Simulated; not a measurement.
# The cost of calculations on C5H9BO

C5H9BO (SMILES BC1(C=C)CCO1) has 16 atoms, and is taken here as neutral and with spin multiplicity 1. A run at the r²SCAN-D4/def2-SVP level (143 basis functions) finished in 5.1 s, on 2 threads of an Intel Xeon at 2.5 GHz (Skylake/Cascade Lake). Every run below took under ten seconds.

Neighbour distances include: C–O 1.42 to 1.45 Å, C–C 1.33 to 1.53 Å, B–C 1.56 Å, C–H 1.08 to 1.10 Å. Single points, run with an electronic-structure code. Hardware for each run: 2 threads of an Intel Xeon at 2.5 GHz (Skylake/Cascade Lake).
- r²SCAN-D4 (def2-SVP, 143 functions; no search from other starts): 5.1 s; energy −295.52575 hartree, HOMO–LUMO gap 3.42 eV
- HF (STO-3G, 44 functions): 0.77 s; energy −290.40434 hartree

No ratio is drawn from the two times, since the runs differ in settings.

The r²SCAN-D4/def2-SVP run was launched with `dft run input.yaml --threads 2 --pin off --max-ram 5220MiB --events-out events.jsonl --progress --plain --runs-dir runs`.

Times are wall-clock times, each measured once on a shared host, where other jobs can slow it. The program was a development build of December 2026, and later builds may differ in speed. Unless noted, its times include a search for a lower state from other starts. Results belong to these settings; their convergence is not shown here.
